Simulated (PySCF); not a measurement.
# Timings for NdH3O3: revPBE and r²SCAN

NdH3O3 has 7 atoms, and is taken here with a charge of +1 and with spin multiplicity 1. A run at the r²SCAN level (87 basis functions) needed 5.6 s in PySCF, on 2 threads of an Arm Neoverse V2, building on an earlier run. Every run below took under ten seconds.

Neighbour distances: Nd–O 1.98 Å, O–H 0.97 Å. Single points with forces, computed with PySCF 2.14.0. Settings: Nd lcecp-2-SVP with ECP48, O def2-SVP, H def2-SVP (87 functions); density fitting; 2 f electrons in the core, outside the multiplicity; started from an earlier run. Hardware for each run: 2 threads of an Arm Neoverse V2.

| Method | Energy (hartree) | HOMO–LUMO gap (eV) | Wall time |
| --- | --- | --- | --- |
| revPBE | −267.18344 | 4.60 | 4.3 s |
| r²SCAN | −267.11184 | 5.28 | 5.6 s |

No cost ratio is given, because of a start from an earlier run.

The r²SCAN run was launched with `OMP_NUM_THREADS=2 python run.py`.

Each time is the wall time of a single run on a shared host, where other jobs can slow it. The results hold for the settings shown, and need not be converged.
